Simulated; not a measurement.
# The cost of calculations on Ge2F

Ge2F has 3 atoms, and is taken here with a charge of +1 and with spin multiplicity 1. A run at the CCSDT(Q)/cc-pVDZ level (68 basis functions) needed 22 s, on 1 thread of an Intel Xeon Platinum 8259CL (Cascade Lake). Every run below took under a minute.

Neighbour distances: Ge–Ge 2.41 Å, Ge–F 2.01 Å. Single points, computed with an electronic-structure code. Settings: cc-pVDZ (68 functions). Each run used 1 thread of an Intel Xeon Platinum 8259CL (Cascade Lake).

| Method | Energy (hartree) | Correlation energy (hartree) | Wall time | Notes |
| --- | --- | --- | --- | --- |
| PBE | −4252.78798 | – | 14 s | unrestricted |
| r²SCAN | −4253.43095 | – | 37 s | unrestricted |
| HF | −4249.84793 | – | 26 s | unrestricted |
| HSE06 | −4252.87750 | – | 26 s | unrestricted |
| PBE0 | −4252.87961 | – | 14 s | unrestricted |
| ωB97M-V | −4253.25699 | – | 46 s | unrestricted |
| B2PLYP | −4252.59984 | – | 25 s | 29 frozen orbitals; unrestricted |
| MP2 | −4250.14570 | −0.29777 | 17 s | 29 frozen orbitals; unrestricted |
| RPA@PBE | −4250.30470 | −0.51570 | 16 s | 29 frozen orbitals; unrestricted |
| CCSD(T) | −4250.18606 | −0.33813 | 56 s | 29 frozen orbitals; unrestricted |
| CCSDT(Q) | −4250.18876 | −0.35242 | 22 s | 29 frozen orbitals |

No ratio to PBE is drawn for the higher levels, because of different settings or searches for a lower state. ⟨S²⟩ of the unrestricted determinant reaches 0.87, against 0.00 for a pure spin state. MP2 gives 88 % of the correlation energy of CCSD(T). The T1 diagnostic reaches 0.088, so coupled cluster is less dependable here than usual.

The CCSDT(Q) run was launched with `dft run in.yaml --threads 1 --pin off --events-out ev --progress --plain --max-ram 2393MiB`.

Each time is the wall time of a single run on a host shared with other jobs, which makes it rough. The program was a development build of December 2026, and later builds may differ in speed. Unless noted, its times include a search for a lower state from other starts. The results hold for the settings shown, and need not be converged.
